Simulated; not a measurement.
# Timings for HfGeH4OCl4: PBE, CCSD(T) and more

HfGeH4OCl4 has 11 atoms, and is taken here as neutral and with spin multiplicity 1. A run at the CCSD(T)/def2-TZVP level (261 basis functions) needed 2.8 min, on 8 threads of an Intel Xeon 6975P-C (Granite Rapids). Every run below took under five minutes.

Neighbour distances include: Hf–Ge 3.59 Å, Hf–Cl 2.35 to 2.82 Å, Hf–O 2.00 Å, Ge–O 1.82 Å. The geometry comes from a search for a transition state. Single points, computed with an electronic-structure code. Settings: core potential. Hardware for each run: 8 threads of an Intel Xeon 6975P-C (Granite Rapids).

| Method | Basis | Energy (hartree) | Dipole (D) | Wall time | Notes |
| --- | --- | --- | --- | --- | --- |
| LDA | def2-TZVPP | −4034.11709 | 4.03 | 2.2 s | also forces |
| PBE-D4 | def2-TZVPP | −4042.76832 | 3.94 | 3.0 s | also forces |
| B97M-V | def2-TZVPP | −4043.01976 | 3.90 | 7.8 s | also forces |
| r²SCAN-D4 | def2-TZVPP | −4043.75742 | 4.05 | 4.8 s | also forces |
| B3LYP-D4 | def2-TZVPP | −4044.03334 | 4.03 | 6.9 s | also forces |
| PBE0-D4 | def2-TZVPP | −4042.93629 | 4.07 | 7.4 s | also forces |
| ωB97M-V | def2-TZVPP | −4043.57654 | 4.09 | 13 s | also forces |
| PBE-QIDH | def2-TZVPP | −4042.18405 | – | 7.9 s |  |
| MP2 | def2-TZVPP | −4040.07487 | – | 5.6 s |  |
| CCSD(T) | def2-TZVP (261 functions) | −4040.13614 | – | 2.8 min |  |

On like hardware and at like settings, r²SCAN-D4/def2-TZVPP took about 1.6 times as long as PBE-D4/def2-TZVPP, and ωB97M-V/def2-TZVPP about 4.5 times. No ratio to PBE-D4/def2-TZVPP is drawn for PBE-QIDH/def2-TZVPP, MP2/def2-TZVPP or CCSD(T)/def2-TZVP, since the runs differ in settings.

The CCSD(T)/def2-TZVP run was launched with `dft run input.yaml --threads 8 --pin off --max-ram 18432MiB --backend cpu --events-out ev --progress --plain --runs-dir out`.

Each time is the wall time of a single run on a host shared with other jobs, which makes it rough. The program was a development build of December 2026, and later builds may differ in speed. Unless noted, its times include a search for a lower state from other starts. Results belong to these settings; their convergence is not shown here.
